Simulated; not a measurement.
# C2H3AlCl3N: results and run times by method

C2H3AlCl3N (SMILES CC#[N+][Al-]([Cl])([Cl])[Cl]) has 10 atoms, and is taken here as neutral and with spin multiplicity 1. A run at the CCSD(T)/def2-TZVPP level (303 basis functions) took 9.1 min, on 4 threads of an Arm Neoverse V2. Every run below took under ten minutes.

Neighbour distances include: Al–Cl 2.11 Å, Al–N 1.97 Å, C–N 1.14 Å, C–C 1.44 Å. Single points, run with an electronic-structure code. Each one ran with 4 threads of an Arm Neoverse V2.

| Method | Basis | Energy (hartree) | Correlation energy (hartree) | HOMO–LUMO gap (eV) | Dipole (D) | Wall time | Notes |
| --- | --- | --- | --- | --- | --- | --- | --- |
| LDA | def2-TZVPP (303 functions) | −1749.46277 | – | 4.17 | – | 2.2 s |  |
| revPBE-D4 | def2-TZVPP (303 functions) | −1755.81831 | – | 4.28 | – | 3.5 s |  |
| B97M-V | def2-TZVPP (303 functions) | −1755.72767 | – | 5.02 | – | 16 s |  |
| r²SCAN-D4 | def2-TZVPP (303 functions) | −1755.95739 | – | 4.82 | 9.96 | 8.5 s | also forces |
| CAM-B3LYP-D4 | def2-TZVPP (303 functions) | −1756.13583 | – | 9.20 | – | 7.0 s |  |
| HSE06-D4 | def2-TZVPP (303 functions) | −1755.38855 | – | 5.90 | – | 7.0 s |  |
| PBE0-D4 | def2-TZVPP (303 functions) | −1755.42527 | – | 6.68 | – | 7.0 s |  |
| B2PLYP | def2-TZVPP (303 functions) | −1755.53591 | – | – | – | 9.5 s | 23 frozen orbitals |
| MP2 | def2-QZVPP (541 functions) | −1754.01043 | −1.24526 | – | – | 38 s | 23 frozen orbitals |
| RPA@PBE | def2-TZVPP (303 functions) | −1754.48641 | −1.84857 | – | – | 9.5 s | 23 frozen orbitals |
| CCSD(T) | def2-TZVPP (303 functions) | −1753.97349 | −1.25932 | – | – | 9.1 min | 23 frozen orbitals |

On like hardware and at like settings, B2PLYP/def2-TZVPP took about 4.4 times as long as LDA/def2-TZVPP, RPA@PBE/def2-TZVPP about 4.4 times and CCSD(T)/def2-TZVPP about 250 times. No ratio to LDA/def2-TZVPP is drawn for r²SCAN-D4/def2-TZVPP or MP2/def2-QZVPP, since the runs differ in settings.

The CCSD(T)/def2-TZVPP run was launched with `dft run in.yaml --threads 4 --pin off --events-out ev --progress --plain --max-ram 11315MiB`.

Each time is the wall time of a single run on a shared host, where other jobs can slow it. The times of the program are those of a development build of December 2026. Unless noted, its times include a search for a lower state from other starts. Results belong to these settings; their convergence is not shown here.
